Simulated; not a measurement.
# B4N3: results and run times by method

B4N3 has 7 atoms, and is taken here with a charge of +1 and with spin multiplicity 1. A run at the B2PLYP/def2-TZVP level (217 basis functions) took 3.5 s, on 4 threads of an AMD EPYC 7R43 (Zen 3), building on an earlier run.

Neighbour distances: B–N 1.34 to 1.50 Å, B–B 1.84 to 2.06 Å. Single points, run with an electronic-structure code. Settings: def2-TZVP (217 functions); no search from other starts; started from an earlier run. Each one ran with 4 threads of an AMD EPYC 7R43 (Zen 3).

| Method | Energy (hartree) | HOMO–LUMO gap (eV) | Wall time | Notes |
| --- | --- | --- | --- | --- |
| PBE-D4 | −263.01325 | 1.29 | 1.7 s | also forces |
| r²SCAN-D4 | −263.18853 | 1.71 | 2.8 s |  |
| PBE0-D4 | −263.01214 | 3.05 | 2.0 s |  |
| r²SCAN0-D4 | −263.14588 | 3.33 | 3.2 s |  |
| B2PLYP | −263.12215 | – | 3.5 s | 7 frozen orbitals |

No ratio to PBE-D4 is drawn for the higher levels, since the runs differ in settings.

The B2PLYP run was launched with `dft run in.yaml --threads 4 --pin off --events-out ev --progress --plain --max-ram 4787MiB`.

Times are wall-clock times, each measured once on a shared host, where other jobs can slow it. The times of the program are those of a development build of December 2026. The results hold for the settings shown, and need not be converged.
